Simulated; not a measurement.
# What r²SCAN and CCSD(T) cost for CH3OSn

CH3OSn (SMILES [CH2]=[Sn-][OH]) has 6 atoms, and is taken here with a charge of −1 and with spin multiplicity 1. A run at the CCSD(T)/def2-SVPD level (99 basis functions) finished in 27 s, on 1 thread of an Intel Xeon at 2.5 GHz (Skylake/Cascade Lake). Every run below took under a minute.

Neighbour distances: Sn–O 2.13 Å, Sn–C 2.05 Å, O–H 0.97 Å, C–H 1.10 Å. Single points, computed with an electronic-structure code. Settings: core potential. Each one ran with 1 thread of an Intel Xeon at 2.5 GHz (Skylake/Cascade Lake).

| Method | Basis | Energy (hartree) | Correlation energy (hartree) | HOMO–LUMO gap (eV) | Wall time | Notes |
| --- | --- | --- | --- | --- | --- | --- |
| PBE0 | def2-TZVPD (160 functions) | −329.37696 | – | 3.97 | 9.0 s | also forces |
| MP2 | def2-TZVPPD (184 functions) | −328.62524 | −0.76544 | – | 15 s | 6 frozen orbitals |
| CCSD(T) | def2-SVPD (99 functions) | −328.24446 | −0.52655 | – | 27 s | 6 frozen orbitals |

No ratio to PBE0/def2-TZVPD is drawn for MP2/def2-TZVPPD or CCSD(T)/def2-SVPD, since the runs differ in settings.

Another geometry was used too. Neighbour distances: Sn–O 2.21 Å, Sn–C 2.04 Å, O–H 0.95 Å, C–H 1.09 to 1.10 Å. Single point, run with an electronic-structure code. Settings: def2-SVPD (99 functions); no search from other starts; core potential. r²SCAN-D4 took 3.3 s on 1 thread of an Intel Xeon at 2.5 GHz (Skylake/Cascade Lake). Result: energy −329.38165 hartree.

The CCSD(T)/def2-SVPD run was launched with `dft run input.yaml --threads 1 --pin off --max-ram 2610MiB --events-out events.jsonl --progress --plain --runs-dir runs`.

Each time is the wall time of a single run on a shared host, where other jobs can slow it. The times of the program are those of a development build of December 2026. Unless noted, its times include a search for a lower state from other starts. Results belong to these settings; their convergence is not shown here.
